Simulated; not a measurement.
# The cost of calculations on Cu2SnS3

The system is a crystal of composition Cu2SnS3. A relaxation of cell and atoms at the r²SCAN level (12 atoms, 6×6×6 k mesh) finished in 5.8 min, on 8 threads of an Intel Xeon at 2.5 GHz (Skylake/Cascade Lake). Every run below took under ten minutes.

Starting cell: 12 atoms, space group Cmc2_1, edges of 6.681, 6.681 and 6.396 Å, angles of 90°, 90° and 60.1°, 20.62 Å³ per atom. Relaxations of cell and atoms, run with an electronic-structure code. Settings: a 6×6×6 k mesh; no spin polarisation. Hardware for each run: 8 threads of an Intel Xeon at 2.5 GHz (Skylake/Cascade Lake).
- LDA (plane waves to 420 eV with PAW): 4.1 min; relaxed volume 18.93 Å³/atom, no gap
- PBEsol (plane waves to 420 eV with PAW): 4.0 min; relaxed volume 19.53 Å³/atom, no gap
- r²SCAN (plane waves to 500 eV with PAW): 5.8 min; relaxed volume 20.00 Å³/atom, no gap

No ratio to LDA is drawn for r²SCAN, since the runs differ in settings.

The r²SCAN run was launched with `dft run input.yaml --threads 8 --pin off --max-ram 22528MiB --backend cpu --events-out ev --progress --plain --runs-dir out`.

Times are wall-clock times, each measured once on a host shared with other jobs, which makes it rough. The program was a development build of December 2026, and later builds may differ in speed. The results hold for the settings shown, and need not be converged.
